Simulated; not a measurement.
Si2NH7 at 2 levels of theory: results, times and hardware

Si2NH7 has 10 atoms, and is taken here as neutral and with spin multiplicity 1. A geometry optimisation at the PBE0/def2-SVP level (85 basis functions) finished in 24 s, on 2 threads of an Arm Neoverse V1. Every run below took under a minute.

Neighbour distances at the start: Si–Si 2.39 Å, Si–H 1.50 to 1.53 Å, N–H 1.02 to 1.04 Å. No bond of normal length joins Si2H4 and NH3, which come within 2.66 Å. Geometry optimisation, computed with an electronic-structure code. Settings: def2-SVP (85 functions). PBE0 took 24 s on 2 threads of an Arm Neoverse V1. Result: energy −637.36970 hartree, dipole 5.73 D.

Neighbour distances at the start: Si–Si 2.41 Å, Si–H 1.51 to 1.55 Å, N–H 1.03 to 1.04 Å. No bond of normal length joins Si2H4 and NH3, which come within 2.65 Å. Geometry optimisation, run with an electronic-structure code. Settings: def2-SVP (85 functions). PBE-D4 took 16 s on 2 threads of an Intel Xeon 6975P-C (Granite Rapids). Result: energy −637.30982 hartree, dipole 5.54 D.

The PBE0 run was launched with:
    dft run input.yaml --threads 2 --pin off --max-ram 3072MiB --backend cpu --events-out ev --progress --plain --runs-dir out

Each time is the wall time of a single run on a host shared with other jobs, which makes it rough. The program was a development build of December 2026, and later builds may differ in speed. Unless noted, its times include a search for a lower state from other starts. The results hold for the settings shown, and need not be converged.
